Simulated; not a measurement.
# What PBE and CCSD(T) cost for AlGeH4F

AlGeH4F has 7 atoms, and is taken here as neutral and with spin multiplicity 1. A run at the CCSD(T)/def2-TZVPP level (177 basis functions) needed 43 s, on 2 threads of an Arm Neoverse V2. Every run below took under a minute.

Neighbour distances: Al–Ge 2.59 Å, Ge–H 1.55 Å, F–H 0.93 Å. No bond of normal length joins HF and AlGeH3, which come within 2.51 Å. Single points, run with an electronic-structure code. Settings: def2-TZVPP (177 functions). Each run used 2 threads of an Arm Neoverse V2.

| Method | Energy (hartree) | Correlation energy (hartree) | HOMO–LUMO gap (eV) | Wall time | Notes |
| --- | --- | --- | --- | --- | --- |
| PBE-D4 | −2421.14583 | – | – | 1.6 s |  |
| r²SCAN-D4 | −2421.60834 | – | – | 3.5 s |  |
| B3LYP-D4 | −2421.77835 | – | – | 2.3 s |  |
| PBE0-D4 | −2421.22206 | – | 3.49 | 2.2 s |  |
| ωB97M-V | −2421.52364 | – | – | 8.0 s |  |
| CCSD(T) | −2419.70820 | −0.64527 | – | 43 s | 15 frozen orbitals |

At the same numerical settings on the same kind of machine, r²SCAN-D4 took about 2.2 times as long as PBE-D4, ωB97M-V about 5.2 times and CCSD(T) about 28 times.

The CCSD(T) run was launched with `dft run in.yaml --threads 2 --pin off --events-out ev --progress --plain --max-ram 4352MiB`.

Each time is the wall time of a single run on a shared host, where other jobs can slow it. The program was a development build of December 2026, and later builds may differ in speed. Unless noted, its times include a search for a lower state from other starts. The results hold for the settings shown, and need not be converged.
